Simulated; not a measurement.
# How long does CCSD(T) take for CaH2O2?

CaH2O2 has 5 atoms, and is taken here as neutral and with spin multiplicity 1. A run at the CCSD(T)/def2-TZVPP level (126 basis functions) needed 2.1 s, on 4 threads of an Intel Xeon 6975P-C (Granite Rapids), building on an earlier run.

Neighbour distances: Ca–O 2.03 Å, O–H 0.95 Å. Single points, run with an electronic-structure code. Settings: no search from other starts; started from an earlier run. Hardware for each run: 4 threads of an Intel Xeon 6975P-C (Granite Rapids).

| Method | Basis | Energy (hartree) | Correlation energy (hartree) | HOMO–LUMO gap (eV) | Dipole (D) | Wall time | Notes |
| --- | --- | --- | --- | --- | --- | --- | --- |
| PBE-D4 | def2-TZVP (110 functions) | −829.03332 | – | 3.74 | 0.80 | 0.40 s | also forces |
| B97M-V | def2-TZVP (110 functions) | −829.18762 | – | 4.22 | – | 1.1 s |  |
| r²SCAN-D4 | def2-TZVP (110 functions) | −829.30246 | – | 4.65 | – | 0.60 s |  |
| HF | def2-TZVP (110 functions) | −827.81058 | – | 11.72 | – | 0.20 s |  |
| BHLYP-D4 | def2-TZVP (110 functions) | −829.34385 | – | 7.88 | – | 0.45 s |  |
| CAM-B3LYP-D4 | def2-TZVP (110 functions) | −829.39954 | – | 8.03 | – | 0.45 s |  |
| r²SCAN0-D4 | def2-TZVP (110 functions) | −829.27336 | – | 6.56 | – | 0.65 s |  |
| PBE-QIDH | def2-TZVP (110 functions) | −828.94633 | – | – | – | 0.65 s | 7 frozen orbitals |
| MP2 | def2-TZVP (110 functions) | −828.51542 | −0.70483 | – | – | 0.30 s | 7 frozen orbitals |
| RPA@PBE | def2-TZVP (110 functions) | −828.83091 | −1.06240 | – | – | 0.60 s | 7 frozen orbitals |
| CCSD(T) | def2-TZVPP (126 functions) | −828.56099 | −0.74765 | – | – | 2.1 s | 7 frozen orbitals |

No ratio to PBE-D4/def2-TZVP is drawn for the higher levels, since the runs differ in settings.

The CCSD(T)/def2-TZVPP run was launched with `dft run in.yaml --threads 4 --pin off --events-out ev --progress --plain --max-ram 3916MiB`.

Each time is the wall time of a single run on a shared host, where other jobs can slow it. The times of the program are those of a development build of December 2026. The results hold for the settings shown, and need not be converged.
